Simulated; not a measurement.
# C2H6Cl3InSe: results and run times by method

C2H6Cl3InSe has 13 atoms, and is taken here with a charge of −1 and with spin multiplicity 2. A run at the PBE0-D4/def2-TZVPD level (379 basis functions) took 11 s, on one NVIDIA H100 GPU and 2 threads of an AMD EPYC 7R13 (Zen 3). Every run below took under a minute.

Neighbour distances: In–Se 2.77 Å, In–Cl 2.36 to 2.39 Å, C–Se 1.96 Å, C–H 1.10 Å. Single points, computed with an electronic-structure code. Settings: def2-TZVPD (379 functions); unrestricted; no search from other starts; core potential. Each run used one NVIDIA H100 GPU and 2 threads of an AMD EPYC 7R13 (Zen 3).
- BLYP-D4 (started from an earlier run): 6.5 s; energy −4052.36621 hartree
- PBE-D4 (started from an earlier run): 11 s; energy −4051.38447 hartree
- PBE0-D4: 11 s; energy −4051.57954 hartree

No ratio to PBE-D4 is drawn for PBE0-D4, since the runs differ in settings. The highest filled level lies above zero in at least one run, where the extra charge is then held only by the finite basis.

The PBE0-D4 run was launched with `dft run in.yaml --threads 2 --pin off --events-out ev --progress --plain --max-ram 32768MiB --backend cuda --devices 0, --max-vram 18GiB`.

Each time is the wall time of a single run on a shared host, where other jobs can slow it. Other jobs may have used the GPU too. The times of the program are those of a development build of December 2026. Results belong to these settings; their convergence is not shown here.
